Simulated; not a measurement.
# Timings for C3H4BrCl: r²SCAN, CCSD(T) and more

C3H4BrCl (SMILES ClC1CC1Br) has 9 atoms, and is taken here as neutral and with spin multiplicity 1. A run at the CCSD(T)/def2-SVP level (112 basis functions) took 23 s, on 2 threads of an Intel Xeon at 2.5 GHz (Skylake/Cascade Lake). Every run below took under a minute.

Neighbour distances: C–Br 1.93 Å, C–Cl 1.77 Å, C–C 1.50 to 1.51 Å, C–H 1.10 Å. Single points, computed with an electronic-structure code. Hardware for each run: 2 threads of an Intel Xeon at 2.5 GHz (Skylake/Cascade Lake).
- PBE0 (def2-TZVPD, 250 functions; also forces): 22 s; energy −3150.51518 hartree, HOMO–LUMO gap 7.10 eV, dipole 1.29 D
- MP2 (def2-TZVPP, 239 functions; 17 frozen orbitals): 16 s; energy −3148.82488 hartree, correlation energy −0.96483 hartree
- CCSD(T) (def2-SVP, 112 functions; 17 frozen orbitals): 23 s; energy −3148.09782 hartree, correlation energy −0.84008 hartree

No ratio to PBE0/def2-TZVPD is drawn for MP2/def2-TZVPP or CCSD(T)/def2-SVP, since the runs differ in settings.

Another geometry was used too. Neighbour distances: C–Br 1.92 Å, C–Cl 1.76 Å, C–C 1.50 Å, C–H 1.08 Å. Single point, computed with an electronic-structure code. Settings: def2-SVP (112 functions); no search from other starts. r²SCAN-D4 took 3.6 s on 2 threads of an Intel Xeon at 2.5 GHz (Skylake/Cascade Lake). Result: energy −3150.39376 hartree, HOMO–LUMO gap 5.53 eV.

The CCSD(T)/def2-SVP run was launched with `dft run input.yaml --threads 2 --pin off --max-ram 5220MiB --events-out events.jsonl --progress --plain --runs-dir runs`.

Each time is the wall time of a single run on a host shared with other jobs, which makes it rough. The program was a development build of December 2026, and later builds may differ in speed. Unless noted, its times include a search for a lower state from other starts. Results belong to these settings; their convergence is not shown here.
